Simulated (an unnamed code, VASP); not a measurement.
# Timings for Mo3H: PBE and r²SCAN

The system is a slab of composition Mo3H. A run at the r²SCAN level (4 atoms, 10×10×1 k mesh) finished in 6.6 min in VASP, with 1 MPI rank on an AMD EPYC (Zen 5).

Cell: 4 atoms, edges of 2.737, 2.737 and 21.308 Å, angles of 90°, 90° and 109.5°. Single point with forces and populations, run with the unnamed code. Settings: plane waves to 420 eV with PAW (an earlier set); a 10×10×1 k mesh; spin-polarised; PBE. Result: no gap, largest force 0.135 eV/Å, net moment 0.93 μB.

Another structure of this composition: 4 atoms, edges of 2.728, 2.728 and 19.793 Å, angles of 90°, 90° and 109.5°. Single point with forces, stress and fields on a grid, computed with VASP 6.6.1. Settings: plane waves to 520 eV with PAW (H, Mo_sv); a 10×10×1 k mesh; no spin polarisation. r²SCAN took 6.6 min with 1 MPI rank on an AMD EPYC (Zen 5). Result: no gap, largest force 0.480 eV/Å.

The time of r²SCAN includes a first step with PBE, which took 80 s.

Each step of the r²SCAN run was launched with `mpirun -np 1 vasp_std > vasp.out`.

Times are wall-clock times, each measured once on a host shared with other jobs, which makes it rough. The unnamed code was a development build of December 2026. Results belong to these settings; their convergence is not shown here.
